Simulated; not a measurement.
# Timings for CH3BSi: PBE, CCSD(T) and more

CH3BSi has 6 atoms, and is taken here as neutral and with spin multiplicity 1. A run at the CCSD(T)/def2-TZVPP level (146 basis functions) finished in 9.0 s, on 2 threads of an Arm Neoverse V1. Every run below took under ten seconds.

Neighbour distances: Si–C 1.67 Å, B–C 1.35 Å, Si–H 1.48 Å, B–H 1.17 Å. Single points, computed with an electronic-structure code. Settings: def2-TZVPP (146 functions). Each one ran with 2 threads of an Arm Neoverse V1.
- PBE-D4: 1.1 s; energy −353.92566 hartree
- r²SCAN-D4: 2.3 s; energy −354.09935 hartree
- B3LYP-D4: 1.4 s; energy −354.20824 hartree
- PBE0-D4: 1.4 s; energy −353.95841 hartree, HOMO–LUMO gap 3.99 eV
- ωB97M-V: 4.7 s; energy −354.11370 hartree
- CCSD(T) (7 frozen orbitals): 9.0 s; energy −353.56109 hartree, correlation energy −0.41067 hartree

On like hardware and at like settings, r²SCAN-D4 took about 2.0 times as long as PBE-D4, ωB97M-V about 4.1 times and CCSD(T) about 7.8 times.

The CCSD(T) run was launched with `dft run in.yaml --threads 2 --pin off --events-out ev --progress --plain --max-ram 4352MiB`.

Each time is the wall time of a single run on a shared host, where other jobs can slow it. The times of the program are those of a development build of December 2026. Unless noted, its times include a search for a lower state from other starts. Results belong to these settings; their convergence is not shown here.
